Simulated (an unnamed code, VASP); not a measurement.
# The cost of calculations on CdSe2

The system is a crystal of composition CdSe2. A relaxation of cell and atoms at the r²SCAN+rVV10 level (3 atoms, 12×12×4 k mesh) took 4.9 min in the unnamed code, on 2 threads of an Intel Xeon at 2.7 GHz.

Starting cell: 3 atoms, space group P-6m2, edges of 3.312, 3.312 and 8.504 Å, angles of 90°, 90° and 120°, 26.93 Å³ per atom. Relaxation of cell and atoms, run with the unnamed code. Further output: fields on a grid. Settings: plane waves to 500 eV with PAW; a 12×12×4 k mesh; no spin polarisation. r²SCAN+rVV10 took 4.9 min on 2 threads of an Intel Xeon at 2.7 GHz. Result: relaxed volume 26.26 Å³/atom, no gap.

The cell is the same as at the start above. Single point with forces and stress, run with VASP 6.6.1. Settings: plane waves to 520 eV with PAW (Cd, Se); a 9×9×2 k mesh; no spin polarisation; PBEsol. Result: no gap, pressure 0.4 GPa, largest force 0.058 eV/Å.

The r²SCAN+rVV10 run was launched with `dft run input.yaml --threads 2 --pin off --max-ram 2211MiB --backend cpu --events-out ev --progress --plain --runs-dir out`.

Each time is the wall time of a single run on a host shared with other jobs, which makes it rough. The unnamed code was a development build of December 2026, and later builds may differ in speed. The results hold for the settings shown, and need not be converged.
